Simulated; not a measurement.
# C6H9MnS6 at 3 levels of theory: results, times and hardware

C6H9MnS6 has 22 atoms, and is taken here with a charge of +1 and with spin multiplicity 4, which need not be its ground state. A run at the PBE0-D4/def2-TZVP level (507 basis functions) took 82 s, on 8 threads of an Arm Neoverse V2. Every run below took under five minutes.

Neighbour distances: Mn–S 2.37 to 2.61 Å, C–S 1.69 to 1.72 Å, C–C 1.50 Å, C–H 1.11 Å. Single points, computed with an electronic-structure code. Settings: def2-TZVP (507 functions); unrestricted; no search from other starts. Each one ran with 8 threads of an Arm Neoverse V2.
- PBE-D4 (started from an earlier run): 16 s; energy −3772.78515 hartree
- r²SCAN-D4 (started from an earlier run): 39 s; energy −3773.98961 hartree
- PBE0-D4: 82 s; energy −3772.95639 hartree

No ratio to PBE-D4 is drawn for r²SCAN-D4 or PBE0-D4, because of different settings or a start from an earlier run. ⟨S²⟩ of the unrestricted determinant reaches 4.35, against 3.75 for a pure spin state.

The PBE0-D4 run was launched with `dft run in.yaml --threads 8 --pin off --events-out ev --progress --plain --max-ram 19148MiB`.

Times are wall-clock times, each measured once on a shared host, where other jobs can slow it. The program was a development build of December 2026, and later builds may differ in speed. Results belong to these settings; their convergence is not shown here.
